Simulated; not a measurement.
# What HF and r²SCAN cost for ZnB2Si

ZnB2Si (SMILES B1=[B][Zn][Si]1) has 4 atoms, and is taken here as neutral and with spin multiplicity 3, which need not be its ground state. A run at the r²SCAN-D4/def2-SVP level (77 basis functions) finished in 10 s, on 1 thread of an Intel Xeon at 2.5 GHz (Skylake/Cascade Lake). Every run below took under a minute.

Neighbour distances: Zn–Si 2.51 Å, Zn–B 2.14 Å, B–Si 1.87 Å, B–B 1.48 Å. Single points, computed with an electronic-structure code. Settings: unrestricted. Hardware for each run: 1 thread of an Intel Xeon at 2.5 GHz (Skylake/Cascade Lake).

| Method | Basis | Energy (hartree) | Wall time | Notes |
| --- | --- | --- | --- | --- |
| r²SCAN-D4 | def2-SVP (77 functions) | −2117.91720 | 10 s | no search from other starts |
| HF | STO-3G (37 functions) | −2091.61348 | 59 s |  |

No cost ratio is given, since the runs differ in settings. ⟨S²⟩ of the unrestricted determinant reaches 3.67, against 2.00 for a pure spin state.

The r²SCAN-D4/def2-SVP run was launched with `dft run input.yaml --threads 1 --pin off --max-ram 2610MiB --events-out events.jsonl --progress --plain --runs-dir runs`.

Each time is the wall time of a single run on a host shared with other jobs, which makes it rough. The program was a development build of December 2026, and later builds may differ in speed. Unless noted, its times include a search for a lower state from other starts. Results belong to these settings; their convergence is not shown here.
